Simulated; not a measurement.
# NiCl2: results and run times by method

NiCl2 has 3 atoms, and is taken here with a charge of −1 and with spin multiplicity 2. A run at the PBE0-D4/def2-TZVPD level (140 basis functions) took 15 s, on 4 threads of an Arm Neoverse N1.

Neighbour distances: Ni–Cl 2.03 Å. Single points, computed with an electronic-structure code. Settings: def2-TZVPD (140 functions); unrestricted. Each run used 4 threads of an Arm Neoverse N1.

| Method | Energy (hartree) | Wall time | Notes |
| --- | --- | --- | --- |
| PBE-D4 | −2428.32792 | 3.1 s | no search from other starts; started from an earlier run |
| r²SCAN-D4 | −2428.85828 | 8.5 s | no search from other starts; started from an earlier run |
| PBE0-D4 | −2428.38595 | 15 s |  |

No ratio to PBE-D4 is drawn for r²SCAN-D4 or PBE0-D4, because of different settings or a start from an earlier run. The highest filled level lies above zero in at least one run, where the extra charge is then held only by the finite basis.

The PBE0-D4 run was launched with `dft run in.yaml --threads 4 --pin off --events-out ev --progress --plain --max-ram 3916MiB`.

Each time is the wall time of a single run on a shared host, where other jobs can slow it. The program was a development build of December 2026, and later builds may differ in speed. Unless noted, its times include a search for a lower state from other starts. The results hold for the settings shown, and need not be converged.
